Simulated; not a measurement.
# What r²SCAN and CCSD(T) cost for SnGeNH5F

SnGeNH5F (SMILES [F][Sn][NH2+][GeH3]) has 9 atoms, and is taken here with a charge of +1 and with spin multiplicity 1. A run at the CCSD(T)/def2-SVP level (111 basis functions) took 14 s, on 2 threads of an Intel Xeon Platinum 8375C (Ice Lake).

Neighbour distances include: Sn–F 1.96 Å, Sn–N 2.33 Å, Ge–N 1.97 Å, Ge–H 1.54 Å. Single points, run with an electronic-structure code. Settings: core potential. Each one ran with 2 threads of an Intel Xeon Platinum 8375C (Ice Lake).

| Method | Basis | Energy (hartree) | Correlation energy (hartree) | HOMO–LUMO gap (eV) | Wall time | Notes |
| --- | --- | --- | --- | --- | --- | --- |
| PBE0 | def2-TZVPD (232 functions) | −2448.38344 | – | 5.66 | 8.4 s | also forces |
| MP2 | def2-TZVPP (230 functions) | −2446.46350 | −1.02936 | – | 6.0 s | 15 frozen orbitals |
| CCSD(T) | def2-SVP (111 functions) | −2445.69748 | −0.73218 | – | 14 s | 15 frozen orbitals |

No ratio to PBE0/def2-TZVPD is drawn for MP2/def2-TZVPP or CCSD(T)/def2-SVP, since the runs differ in settings.

Another geometry was used too. Neighbour distances include: Sn–F 2.02 Å, Sn–N 2.42 Å, Ge–N 1.96 Å, Ge–H 1.49 to 1.50 Å. Single point, run with an electronic-structure code. Settings: def2-SVP (111 functions); no search from other starts; core potential. r²SCAN-D4 took 1.4 s on 2 threads of an Intel Xeon Platinum 8375C (Ice Lake). Result: energy −2448.33112 hartree, HOMO–LUMO gap 3.96 eV.

The CCSD(T)/def2-SVP run was launched with `dft run input.yaml --threads 2 --pin off --max-ram 4350MiB --events-out events.jsonl --progress --plain --runs-dir runs`.

Times are wall-clock times, each measured once on a host shared with other jobs, which makes it rough. The program was a development build of December 2026, and later builds may differ in speed. Unless noted, its times include a search for a lower state from other starts. Results belong to these settings; their convergence is not shown here.
